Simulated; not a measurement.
# What HF and r²SCAN cost for InGeSiH2

InGeSiH2 (SMILES [H].[SiH][Ge][In]) has 5 atoms, and is taken here as neutral and with spin multiplicity 2. A run at the r²SCAN-D4/def2-SVP level (86 basis functions) finished in 8.7 s, on 1 thread of an Arm Neoverse V1. Every run below took under a minute.

Neighbour distances: In–Ge 2.95 Å, Ge–Si 2.21 Å, Si–H 1.47 Å. No bond of normal length joins InGeSiH and H, which come within 2.28 Å. Single points, computed with an electronic-structure code. Settings: unrestricted. Hardware for each run: 1 thread of an Arm Neoverse V1.

| Method | Basis | Energy (hartree) | Wall time | Notes |
| --- | --- | --- | --- | --- |
| r²SCAN-D4 | def2-SVP (86 functions) | −2557.44226 | 8.7 s | no search from other starts; core potential |
| HF | STO-3G (56 functions) | −8021.16076 | 18 s |  |

No ratio is drawn from the two times, since the runs differ in settings. ⟨S²⟩ of the unrestricted determinant reaches 1.49, against 0.75 for a pure spin state.

The r²SCAN-D4/def2-SVP run was launched with `dft run input.yaml --threads 1 --pin off --max-ram 2610MiB --events-out events.jsonl --progress --plain --runs-dir runs`.

Each time is the wall time of a single run on a shared host, where other jobs can slow it. The times of the program are those of a development build of December 2026. Unless noted, its times include a search for a lower state from other starts. The results hold for the settings shown, and need not be converged.
